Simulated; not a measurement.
# Timings for AlBOCl: HF and r²SCAN

AlBOCl (SMILES [Cl][Al]1[B][O]1) has 4 atoms, and is taken here as neutral and with spin multiplicity 2. A run at the r²SCAN-D4/def2-SVP level (64 basis functions) finished in 8.5 s, on 1 thread of an Intel Xeon at 2.5 GHz (Skylake/Cascade Lake). Every run below took under ten seconds.

Neighbour distances: Al–Cl 2.05 Å, Al–O 1.88 Å, Al–B 2.05 Å, B–O 1.25 Å. Single points, computed with an electronic-structure code. Settings: unrestricted. Hardware for each run: 1 thread of an Intel Xeon at 2.5 GHz (Skylake/Cascade Lake).

| Method | Basis | Energy (hartree) | Wall time | Notes |
| --- | --- | --- | --- | --- |
| r²SCAN-D4 | def2-SVP (64 functions) | −802.34727 | 8.5 s | no search from other starts |
| HF | STO-3G (28 functions) | −791.84843 | 1.1 s |  |

No cost ratio is given, since the runs differ in settings. A busy host probably lengthened the run of r²SCAN-D4/def2-SVP.

The r²SCAN-D4/def2-SVP run was launched with `dft run input.yaml --threads 1 --pin off --max-ram 2610MiB --events-out events.jsonl --progress --plain --runs-dir runs`.

Each time is the wall time of a single run on a host shared with other jobs, which makes it rough. The program was a development build of December 2026, and later builds may differ in speed. Unless noted, its times include a search for a lower state from other starts. Results belong to these settings; their convergence is not shown here.
